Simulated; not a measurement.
# How long does r²SCAN take for SnSiH5OF?

SnSiH5OF (SMILES O[SiH2][SnH2][F]) has 9 atoms, and is taken here as neutral and with spin multiplicity 1. A run at the r²SCAN-D4/def2-SVP level (97 basis functions) took 1.6 s, on 1 thread of an Intel Xeon 6975P-C (Granite Rapids). Every run below took under ten seconds.

Neighbour distances include: Sn–Si 2.56 Å, Sn–F 2.02 Å, Si–O 1.60 Å, Sn–H 1.73 to 1.74 Å. Single points, run with an electronic-structure code. Each one ran with 1 thread of an Intel Xeon 6975P-C (Granite Rapids).
- r²SCAN-D4 (def2-SVP, 97 functions; no search from other starts; core potential): 1.6 s; energy −681.63911 hartree, HOMO–LUMO gap 5.05 eV
- HF (STO-3G, 51 functions): 0.48 s; energy −6423.68594 hartree

No cost ratio is given, since the runs differ in settings.

The r²SCAN-D4/def2-SVP run was launched with `dft run input.yaml --threads 1 --pin off --max-ram 2610MiB --events-out events.jsonl --progress --plain --runs-dir runs`.

Each time is the wall time of a single run on a host shared with other jobs, which makes it rough. The times of the program are those of a development build of December 2026. Unless noted, its times include a search for a lower state from other starts. The results hold for the settings shown, and need not be converged.
